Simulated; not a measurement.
# How long does CCSD(T) take for C4H9NO?

C4H9NO (SMILES CC1COC1N) has 15 atoms, and is taken here as neutral and with spin multiplicity 1. A run at the CCSD(T)/def2-SVP level (129 basis functions) needed 38 s, on 2 threads of an Arm Neoverse V1.

Neighbour distances include: C–O 1.44 to 1.45 Å, C–N 1.45 Å, C–C 1.52 to 1.56 Å, N–H 1.03 Å. Single points, run with an electronic-structure code. Hardware for each run: 2 threads of an Arm Neoverse V1.

| Method | Basis | Energy (hartree) | Correlation energy (hartree) | Wall time | Notes |
| --- | --- | --- | --- | --- | --- |
| MP2 | def2-TZVPP (312 functions) | −287.22079 | −1.13150 | 13 s | 6 frozen orbitals |
| CCSD(T) | def2-SVP (129 functions) | −286.76665 | −1.00320 | 38 s | 6 frozen orbitals |

No ratio is drawn from the two times, since the runs differ in settings.

Another geometry was used too. Neighbour distances include: C–O 1.42 to 1.43 Å, C–N 1.44 Å, C–C 1.52 to 1.54 Å, N–H 1.01 Å. Single point, run with an electronic-structure code. Settings: def2-SVP (129 functions); no search from other starts. r²SCAN-D4 took 2.8 s on 2 threads of an Arm Neoverse V1. Result: energy −287.39543 hartree, HOMO–LUMO gap 7.10 eV.

The CCSD(T)/def2-SVP run was launched with `dft run input.yaml --threads 2 --pin off --max-ram 5220MiB --events-out events.jsonl --progress --plain --runs-dir runs`.

Times are wall-clock times, each measured once on a shared host, where other jobs can slow it. The times of the program are those of a development build of December 2026. Unless noted, its times include a search for a lower state from other starts. Results belong to these settings; their convergence is not shown here.
